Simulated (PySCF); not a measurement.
# Timings for C8H11N2: mPW1PW91 and PBE0

C8H11N2 (SMILES [NH2+]=CNCc1ccccc1) has 21 atoms, and is taken here with a charge of +1 and with spin multiplicity 1. An NMR calculation at the PBE0/pcSseg-1 level (225 basis functions) needed 37 s in PySCF, on 1 thread of an Arm Neoverse V1.

Neighbour distances: C–N 1.31 to 1.47 Å, C–C 1.39 to 1.51 Å, N–H 1.01 to 1.02 Å, C–H 1.09 to 1.10 Å. NMR calculations, computed with PySCF 2.14.0 (with in-house routines). Settings: pcSseg-1 (225 functions); density fitting. Each run used 1 thread of an Arm Neoverse V1.

| Method | Mean C shielding (ppm) | Mean H shielding (ppm) | HOMO–LUMO gap (eV) | Wall time | Notes |
| --- | --- | --- | --- | --- | --- |
| PBE0 | 55.1 | 24.42 | 6.75 | 37 s | continuum solvent, dimethylsulfoxide |
| mPW1PW91 | 54.5 | 24.56 | 5.70 | 36 s |  |

No ratio is drawn from the two times, since the runs differ in settings.

Each time is the wall time of a single run on a host shared with other jobs, which makes it rough. Results belong to these settings; their convergence is not shown here.
